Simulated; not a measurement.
# C4H9FO2: results and run times by method

C4H9FO2 (SMILES COC(C)(F)OC) has 16 atoms, and is taken here as neutral and with spin multiplicity 1. A run at the CCSD(T)/def2-SVP level (143 basis functions) took 38 s, on 4 threads of an Arm Neoverse V1.

Neighbour distances: C–F 1.39 Å, C–O 1.36 to 1.41 Å, C–C 1.51 Å, C–H 1.10 Å. Single points, run with an electronic-structure code. Hardware for each run: 4 threads of an Arm Neoverse V1.

| Method | Basis | Energy (hartree) | Correlation energy (hartree) | Wall time | Notes |
| --- | --- | --- | --- | --- | --- |
| MP2 | def2-TZVPP (343 functions) | −407.44885 | −1.40922 | 8.4 s | 7 frozen orbitals |
| CCSD(T) | def2-SVP (143 functions) | −406.76743 | −1.20572 | 38 s | 7 frozen orbitals |

No cost ratio is given, since the runs differ in settings.

Another geometry was used too. Neighbour distances: C–F 1.38 Å, C–O 1.37 to 1.42 Å, C–C 1.53 Å, C–H 1.08 to 1.09 Å. Single point, run with an electronic-structure code. Settings: def2-SVP (143 functions); no search from other starts. r²SCAN-D4 took 2.3 s on 4 threads of an Arm Neoverse V1. Result: energy −407.60458 hartree.

The CCSD(T)/def2-SVP run was launched with `dft run input.yaml --threads 4 --pin off --max-ram 7830MiB --events-out events.jsonl --progress --plain --runs-dir runs`.

Each time is the wall time of a single run on a host shared with other jobs, which makes it rough. The times of the program are those of a development build of December 2026. Unless noted, its times include a search for a lower state from other starts. The results hold for the settings shown, and need not be converged.
